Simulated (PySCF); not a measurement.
# How long does HSE06 take for C5H8O3S?

C5H8O3S (SMILES COC(=S)COC(C)=O) has 17 atoms, and is taken here as neutral and with spin multiplicity 1. An NMR calculation at the HSE06/6-311G** level (218 basis functions) finished in 69 s in PySCF, on 1 thread of an Arm Neoverse V1. Every run below took under five minutes.

Neighbour distances: C–S 1.63 Å, C–O 1.20 to 1.41 Å, C–C 1.50 to 1.51 Å, C–H 1.09 to 1.10 Å. NMR calculations, run with PySCF 2.14.0 (with in-house routines). Settings: density fitting. Each run used 1 thread of an Arm Neoverse V1.
- HSE06 (6-311G**, 218 functions): 69 s; mean C shielding 79.5 ppm, mean H shielding 28.37 ppm, HOMO–LUMO gap 4.59 eV
- PBE0 (pcSseg-1, 200 functions; also field gradients and fields on a grid): 40 s; mean C shielding 75.4 ppm, mean H shielding 28.00 ppm, HOMO–LUMO gap 5.39 eV
- ωB97X-D (pcSseg-1, 200 functions): 61 s; mean C shielding 73.8 ppm, mean H shielding 28.13 ppm, HOMO–LUMO gap 9.03 eV

No ratio to HSE06/6-311G** is drawn for PBE0/pcSseg-1 or ωB97X-D/pcSseg-1, since the runs differ in settings.

Times are wall-clock times, each measured once on a shared host, where other jobs can slow it. Results belong to these settings; their convergence is not shown here.
